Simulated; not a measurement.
# The cost of calculations on LaRu2Ge2

The system is a crystal of composition LaRu2Ge2. A run at the r²SCAN level (5 atoms, 8×8×8 k mesh) finished in 68 s, on 2 threads of an Arm Neoverse N1. Every run below took under five minutes.

Cell: 5 atoms, space group I4/mmm, edges of 4.309, 4.309 and 5.916 Å, angles of 111.4°, 111.4° and 90°, 18.83 Å³ per atom. Single points with forces, stress, Bader charges and fields on a grid, run with an electronic-structure code. Settings: plane waves to 500 eV with PAW; an 8×8×8 k mesh; no spin polarisation. Each one ran with 2 threads of an Arm Neoverse N1.

| Method | Gap (eV) | Pressure (GPa) | Largest force (eV/Å) | Wall time |
| --- | --- | --- | --- | --- |
| PBE | none | 2.3 | 0.283 | 49 s |
| r²SCAN | none | −0.1 | 0.042 | 68 s |

No cost ratio is given, since the runs differ in settings.

The r²SCAN run was launched with `dft run input.yaml --threads 2 --pin off --max-ram 4096MiB --backend cpu --events-out ev --progress --plain --runs-dir out`.

Each time is the wall time of a single run on a shared host, where other jobs can slow it. The program was a development build of December 2026, and later builds may differ in speed. Results belong to these settings; their convergence is not shown here.
